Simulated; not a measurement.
# HgGa: results and run times by method

The system is a crystal of composition HgGa. A run at the r²SCAN level (2 atoms, 20×16×12 k mesh) finished in 5.7 min, on 1 thread of an Arm Neoverse N1.

Cell: 2 atoms, space group Pmmm, edges of 2.940, 3.343 and 4.832 Å, angles of 90°, 23.74 Å³ per atom. Single points with forces, stress, bands on a path, DOS, Bader charges, populations and fields on a grid, computed with an electronic-structure code. Settings: a 20×16×12 k mesh; no spin polarisation. Each run used 1 thread of an Arm Neoverse N1.
- PBE (plane waves to 420 eV with PAW): 2.6 min; no gap, pressure 0.0 GPa
- r²SCAN (plane waves to 500 eV with PAW): 5.7 min; no gap, pressure −2.2 GPa

No ratio is drawn from the two times, since the runs differ in settings.

The r²SCAN run was launched with `dft run input.yaml --threads 1 --pin off --max-ram 2560MiB --backend cpu --events-out ev --progress --plain --runs-dir out`.

Each time is the wall time of a single run on a host shared with other jobs, which makes it rough. The times of the program are those of a development build of December 2026. Results belong to these settings; their convergence is not shown here.
